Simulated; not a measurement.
# What r²SCAN and CCSD(T) cost for C6H4ClN

C6H4ClN (SMILES N#CC1=CC=C(Cl)C1) has 12 atoms, and is taken here as neutral and with spin multiplicity 1. A run at the CCSD(T)/def2-SVP level (136 basis functions) finished in 26 s, on 4 threads of an Arm Neoverse V1. Every run below took under a minute.

Neighbour distances: C–Cl 1.72 Å, C–N 1.16 Å, C–C 1.36 to 1.51 Å, C–H 1.09 to 1.10 Å. Single points, run with an electronic-structure code. Each one ran with 4 threads of an Arm Neoverse V1.

| Method | Basis | Energy (hartree) | Correlation energy (hartree) | Wall time | Notes |
| --- | --- | --- | --- | --- | --- |
| MP2 | def2-TZVPP (315 functions) | −744.86777 | −1.31183 | 15 s | 12 frozen orbitals |
| CCSD(T) | def2-SVP (136 functions) | −744.23402 | −1.15430 | 26 s | 12 frozen orbitals |

No cost ratio is given, since the runs differ in settings.

Another geometry was used too. Neighbour distances: C–Cl 1.70 Å, C–N 1.15 Å, C–C 1.35 to 1.50 Å, C–H 1.07 to 1.09 Å. Single point, run with an electronic-structure code. Settings: def2-SVP (136 functions); no search from other starts. r²SCAN-D4 took 2.0 s on 4 threads of an Arm Neoverse V1. Result: energy −745.39971 hartree.

The CCSD(T)/def2-SVP run was launched with `dft run input.yaml --threads 4 --pin off --max-ram 7830MiB --events-out events.jsonl --progress --plain --runs-dir runs`.

Each time is the wall time of a single run on a host shared with other jobs, which makes it rough. The times of the program are those of a development build of December 2026. Unless noted, its times include a search for a lower state from other starts. The results hold for the settings shown, and need not be converged.
